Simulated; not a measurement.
# What LDA and r²SCAN cost for Ru16F

The system is a supercell of composition Ru16F. A run at the r²SCAN level (17 atoms, 4×4×2 k mesh) needed 12 s, on one NVIDIA H100 GPU and 2 threads of an AMD EPYC 7R13 (Zen 3). Every run below took under a minute.

Cell: 17 atoms, edges of 5.445, 5.445 and 8.574 Å, angles of 90°, 90° and 120°, 12.95 Å³ per atom. Single points with forces, computed with an electronic-structure code. Settings: a 4×4×2 k mesh; no spin polarisation. Hardware for each run: one NVIDIA H100 GPU and 2 threads of an AMD EPYC 7R13 (Zen 3).
- LDA (plane waves to 420 eV with PAW (an earlier set)): 23 s; no gap, largest force 0.164 eV/Å
- PBEsol (plane waves to 420 eV with PAW (an earlier set)): 25 s; no gap, largest force 0.095 eV/Å
- r²SCAN (plane waves to 500 eV with PAW (an earlier set)): 12 s; no gap, largest force 0.179 eV/Å

No ratio to LDA is drawn for r²SCAN, since the runs differ in settings.

Each time is the wall time of a single run on a shared host, where other jobs can slow it. Other jobs may have used the GPU too. The times of the program are those of a development build of December 2026. Results belong to these settings; their convergence is not shown here.
